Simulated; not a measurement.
# The cost of calculations on CoGe3

The system is a crystal of composition CoGe3. A run at the r²SCAN level (4 atoms, 12×12×12 k mesh) finished in 25 s, on 1 thread of an Intel Xeon Platinum 8259CL (Cascade Lake).

Cell: 4 atoms, space group Fm-3m, edges of 4.402 Å, angles of 60°, 15.08 Å³ per atom. Single points with forces and stress, computed with an electronic-structure code. Settings: a 12×12×12 k mesh; no spin polarisation.
- PBEsol (plane waves to 420 eV with PAW; also fields on a grid): 9.9 s on 1 thread of an Intel Xeon Platinum 8375C (Ice Lake); no gap, pressure 0.0 GPa
- r²SCAN (plane waves to 500 eV with PAW): 25 s on 1 thread of an Intel Xeon Platinum 8259CL (Cascade Lake); no gap, pressure 1.5 GPa

No cost ratio is given, since the runs differ in hardware and settings.

The r²SCAN run was launched with `dft run input.yaml --threads 1 --pin off --max-ram 2560MiB --backend cpu --events-out ev --progress --plain --runs-dir out`.

Times are wall-clock times, each measured once on a shared host, where other jobs can slow it. The program was a development build of December 2026, and later builds may differ in speed. Results belong to these settings; their convergence is not shown here.
